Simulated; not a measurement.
# What PBE and CCSDT(Q) cost for CHGa2

CHGa2 has 4 atoms, and is taken here with a charge of +1 and with spin multiplicity 5, which need not be its ground state. A run at the CCSDT(Q)/cc-pVDZ level (73 basis functions) took 75 s, on 1 thread of an Arm Neoverse V1.

Neighbour distances: Ga–C 2.00 to 2.02 Å, Ga–H 1.62 Å. Single points, run with an electronic-structure code. Settings: unrestricted.

| Method | Basis | Energy (hartree) | Correlation energy (hartree) | Wall time | Hardware | Notes |
| --- | --- | --- | --- | --- | --- | --- |
| PBE | cc-pVDZ (73 functions) | −3887.25170 | – | 4.7 s | 1 thread, Arm Neoverse V1 |  |
| revPBE | cc-pVDZ (73 functions) | −3887.60571 | – | 4.3 s | 1 thread, Arm Neoverse V1 |  |
| r²SCAN | cc-pVDZ (73 functions) | −3887.83893 | – | 12 s | 1 thread, Arm Neoverse V1 |  |
| HF | cc-pVDZ (73 functions) | −3884.51262 | – | 4.7 s | 1 thread, Arm Neoverse V1 |  |
| B3LYP | cc-pVDZ (73 functions) | −3887.98737 | – | 5.5 s | 1 thread, Arm Neoverse V1 |  |
| PBE0 | cc-pVDZ (73 functions) | −3887.33262 | – | 5.5 s | 1 thread, Arm Neoverse V1 |  |
| ωB97M-V | cc-pVDZ (73 functions) | −3887.66085 | – | 24 s | 1 thread, Arm Neoverse V1 |  |
| B2PLYP | cc-pVDZ (73 functions) | −3887.01391 | – | 8.5 s | 1 thread, Arm Neoverse V1 | 29 frozen orbitals |
| MP2 | 6-31G (69 functions) | −3884.00411 | −0.08370 | 1.8 s | 1 thread, Arm Neoverse V1 | 29 frozen orbitals |
| RPA@PBE | cc-pVDZ (73 functions) | −3884.77927 | −0.32405 | 8.0 s | 1 thread, Arm Neoverse V1 | 29 frozen orbitals |
| CCSD(T) | cc-pVDZ (73 functions) | −3884.69695 | −0.18432 | 9.5 s | 1 thread, Arm Neoverse V1 | 29 frozen orbitals |
| CCSD(T) | cc-pVTZ (130 functions) | −3884.87848 | −0.21562 | 4.1 s | 1 × NVIDIA H100 + 2 threads, AMD EPYC 7R13 (Zen 3) | 29 frozen orbitals; also forces |
| CCSDT(Q) | cc-pVDZ (73 functions) | −3884.69906 | −0.18644 | 75 s | 1 thread, Arm Neoverse V1 | 29 frozen orbitals |

No ratio to PBE/cc-pVDZ is drawn for the higher levels, because of different hardware or settings or searches for a lower state. CCSDT(Q)/cc-pVDZ lies 2.11 millihartree below CCSD(T)/cc-pVDZ.

The CCSDT(Q)/cc-pVDZ run was launched with `dft run in.yaml --threads 1 --pin off --events-out ev --progress --plain --max-ram 2393MiB`.

Each time is the wall time of a single run on a shared host, where other jobs can slow it. Other jobs may have used the GPU too. The program was a development build of December 2026, and later builds may differ in speed. Unless noted, its times include a search for a lower state from other starts. Results belong to these settings; their convergence is not shown here.
